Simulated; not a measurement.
# Timings for LiCu2O2: PBE and r²SCAN

The system is a crystal of composition LiCu2O2. A relaxation at fixed volume at the r²SCAN level (20 atoms, 6×12×4 k mesh) needed 4.5 min, on 8 threads of an Intel Xeon Platinum 8488C (Sapphire Rapids). Every run below took under five minutes.

Starting cell: 20 atoms, space group Pnma, edges of 5.740, 2.886 and 12.639 Å, angles of 90°, 10.47 Å³ per atom. Relaxation at fixed volume, computed with an electronic-structure code. Further output: populations. Settings: plane waves to 500 eV with PAW; a 6×12×4 k mesh; spin-polarised. r²SCAN took 4.5 min on 8 threads of an Intel Xeon Platinum 8488C (Sapphire Rapids). Result: gap 0.58 eV, net moment 4.00 μB.

Starting cell: 20 atoms, space group Pnma, edges of 5.738, 2.886 and 12.644 Å, angles of 90°, 10.47 Å³ per atom. Relaxation of cell and atoms, run with an electronic-structure code. Further output: populations. Settings: plane waves to 420 eV with PAW; a 6×12×4 k mesh; spin-polarised; started from an earlier run. PBE took 3.7 min on 8 threads of an AMD EPYC 7R43 (Zen 3). Result: relaxed volume 10.47 Å³/atom, gap 0.35 eV.

The r²SCAN run was launched with `dft run input.yaml --threads 8 --pin off --max-ram 22528MiB --backend cpu --events-out ev --progress --plain --runs-dir out`.

Times are wall-clock times, each measured once on a shared host, where other jobs can slow it. The program was a development build of December 2026, and later builds may differ in speed. With spin, its times can include a search for a lower state. Gaps are read on the k mesh, which can miss the band edges. The results hold for the settings shown, and need not be converged.
